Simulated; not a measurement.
# The cost of calculations on Si2NH6Br

Si2NH6Br (SMILES N=[SiH2].[SiH3]Br) has 10 atoms, and is taken here as neutral and with spin multiplicity 1. A run at the r²SCAN-D4/def2-SVP level (112 basis functions) took 2.2 s, on 2 threads of an Arm Neoverse V1. Every run below took under ten seconds.

Neighbour distances: Si–Br 2.22 Å, Si–N 1.61 Å, Si–H 1.44 to 1.46 Å, N–H 1.01 Å. No bond of normal length joins SiH3Br and SiNH3, which come within 2.70 Å. Single points, computed with an electronic-structure code. Each one ran with 2 threads of an Arm Neoverse V1.
- r²SCAN-D4 (def2-SVP, 112 functions; no search from other starts): 2.2 s; energy −3210.84894 hartree
- HF (STO-3G, 47 functions): 0.24 s; energy −3173.02944 hartree

No cost ratio is given, since the runs differ in settings.

The r²SCAN-D4/def2-SVP run was launched with `dft run input.yaml --threads 2 --pin off --max-ram 4350MiB --events-out events.jsonl --progress --plain --runs-dir runs`.

Times are wall-clock times, each measured once on a shared host, where other jobs can slow it. The times of the program are those of a development build of December 2026. Unless noted, its times include a search for a lower state from other starts. Results belong to these settings; their convergence is not shown here.
